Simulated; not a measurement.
# BeSe3 at 2 levels of theory: results, times and hardware

The system is a crystal of composition BeSe3. A run at the r²SCAN level (8 atoms, 8×8×2 k mesh) took 21 s, on 1 thread of an Intel Xeon 6975P-C (Granite Rapids).

Cell: 8 atoms, space group P4/nmm, edges of 3.619, 3.619 and 17.507 Å, angles of 90°, 28.66 Å³ per atom. Single points with forces and stress, computed with an electronic-structure code. Settings: no spin polarisation. Hardware for each run: 1 thread of an Intel Xeon 6975P-C (Granite Rapids).
- PBE (plane waves to 420 eV with PAW; 6×6×2 mesh): 6.9 s; gap 0.44 eV, pressure −0.2 GPa, largest force 0.136 eV/Å
- r²SCAN (plane waves to 500 eV with PAW; 8×8×2 mesh): 21 s; no gap, pressure −0.8 GPa, largest force 0.189 eV/Å

No cost ratio is given, since the runs differ in settings.

The r²SCAN run was launched with `dft run input.yaml --threads 1 --pin off --max-ram 2560MiB --backend cpu --events-out ev --progress --plain --runs-dir out`.

Times are wall-clock times, each measured once on a host shared with other jobs, which makes it rough. The times of the program are those of a development build of December 2026. Gaps are read on the k mesh, which can miss the band edges. Results belong to these settings; their convergence is not shown here.
